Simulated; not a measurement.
# Timings for YbI3: PBE and r²SCAN

The system is a crystal of composition YbI3. A run at the r²SCAN level (8 atoms, 3×3×8 k mesh) finished in 6.7 min, on 1 thread of an AMD EPYC 9R45 (Zen 5). Every run below took under ten minutes.

Cell: 8 atoms, space group P6_3/mmc, edges of 11.937, 11.937 and 3.827 Å, angles of 90°, 90° and 120°, 59.03 Å³ per atom. Single points with forces, stress and populations, computed with an electronic-structure code. Settings: a 3×3×8 k mesh; spin-polarised. Each one ran with 1 thread of an AMD EPYC 9R45 (Zen 5).

| Method | Basis | Gap (eV) | Pressure (GPa) | Largest force (eV/Å) | Net moment (μB) | Wall time | Notes |
| --- | --- | --- | --- | --- | --- | --- | --- |
| PBE | PAW, 420 eV | none | 0.0 | 0.000 | 1.16 | 4.0 min | started from an earlier run; also bands on a path, DOS, Bader charges and fields on a grid |
| r²SCAN | PAW, 500 eV | none | −0.3 | 0.118 | 1.37 | 6.7 min |  |

No cost ratio is given, since the runs differ in settings.

The r²SCAN run was launched with `dft run input.yaml --threads 1 --pin off --max-ram 2560MiB --backend cpu --events-out ev --progress --plain --runs-dir out`.

Each time is the wall time of a single run on a host shared with other jobs, which makes it rough. The program was a development build of December 2026, and later builds may differ in speed. With spin, its times can include a search for a lower state. Some runs may not have reached the lowest state. The results hold for the settings shown, and need not be converged.
